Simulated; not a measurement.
# How long does PBE0 take for W2Cl?

W2Cl has 3 atoms, and is taken here as neutral and with spin multiplicity 2. A run at the PBE0-D4/def2-TZVP level (117 basis functions) finished in 25 s, on 4 threads of an Arm Neoverse V1.

Neighbour distances: W–W 2.09 Å, W–Cl 2.23 to 3.28 Å. Single points, run with an electronic-structure code. Settings: def2-TZVP (117 functions); unrestricted; core potential. Each one ran with 4 threads of an Arm Neoverse V1.

| Method | Energy (hartree) | Wall time | Notes |
| --- | --- | --- | --- |
| PBE-D4 | −594.21135 | 2.3 s | no search from other starts; started from an earlier run |
| r²SCAN-D4 | −594.34363 | 5.5 s | no search from other starts; started from an earlier run |
| PBE0-D4 | −594.12467 | 25 s |  |

No ratio to PBE-D4 is drawn for r²SCAN-D4 or PBE0-D4, because of different settings or a start from an earlier run. ⟨S²⟩ of the unrestricted determinant reaches 2.17, against 0.75 for a pure spin state.

The PBE0-D4 run was launched with `dft run in.yaml --threads 4 --pin off --events-out ev --progress --plain --max-ram 3916MiB`.

Each time is the wall time of a single run on a host shared with other jobs, which makes it rough. The times of the program are those of a development build of December 2026. Unless noted, its times include a search for a lower state from other starts. The results hold for the settings shown, and need not be converged.
